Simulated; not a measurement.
Timings for C2N2Zn: PBE, PBE0 and more

C2N2Zn has 5 atoms, and is taken here with a charge of +1 and with spin multiplicity 2. A run at the PBE0-D4/def2-TZVP level (172 basis functions) needed 12 s, on 4 threads of an Arm Neoverse V1, building on an earlier run.

Neighbour distances: Zn–C 1.89 Å, C–N 1.16 Å. Single points, computed with an electronic-structure code. Settings: def2-TZVP (172 functions); unrestricted; no search from other starts; started from an earlier run. Each one ran with 4 threads of an Arm Neoverse V1.

Method     Energy (hartree)  Wall time
PBE-D4     −1964.24877       7.5 s
r²SCAN-D4  −1964.60292       24 s
PBE0-D4    −1964.24023       12 s

No ratio to PBE-D4 is drawn for r²SCAN-D4 or PBE0-D4, because of a start from an earlier run.

The PBE0-D4 run was launched with:
    dft run in.yaml --threads 4 --pin off --events-out ev --progress --plain --max-ram 3916MiB

Times are wall-clock times, each measured once on a shared host, where other jobs can slow it. The program was a development build of December 2026, and later builds may differ in speed. The results hold for the settings shown, and need not be converged.
